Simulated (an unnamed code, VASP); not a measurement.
# RbPd: PBEsol and r²SCAN

The system is a crystal of composition RbPd. A run at the r²SCAN+SOC level (4 atoms, 9×9×6 k mesh) finished in 6.5 min in the unnamed code, on 2 threads of an Intel Xeon 6975P-C (Granite Rapids), building on an earlier run.

Cell: 4 atoms, space group P6_3/mmc, edges of 4.540, 4.540 and 6.280 Å, angles of 90°, 90° and 120°, 28.03 Å³ per atom. Single point with forces, stress, bands on a path, DOS, Bader charges, populations and fields on a grid, computed with the unnamed code. Settings: plane waves to 500 eV with fully relativistic PAW; a 9×9×6 k mesh; noncollinear spin; started from an earlier run. r²SCAN+SOC took 6.5 min on 2 threads of an Intel Xeon 6975P-C (Granite Rapids). Result: no gap, pressure 4.6 GPa.

Another cell: 4 atoms, space group P1, edges of 4.401, 4.401 and 7.068 Å, angles of 90°, 90° and 60°, 29.64 Å³ per atom. Single point with forces and stress, run with VASP 6.6.1. Settings: plane waves to 400 eV with PAW (Pd, Rb_sv); a 4×4×3 k mesh; no spin polarisation; PBEsol. Result: no gap, pressure 1.9 GPa, largest force 0.260 eV/Å.

The r²SCAN+SOC run was launched with `dft run input.yaml --threads 2 --pin off --max-ram 5120MiB --backend cpu --events-out ev --progress --plain --runs-dir out`.

Times are wall-clock times, each measured once on a shared host, where other jobs can slow it. The times of the unnamed code are those of a development build of December 2026. Some runs may not have reached the lowest state. The results hold for the settings shown, and need not be converged.
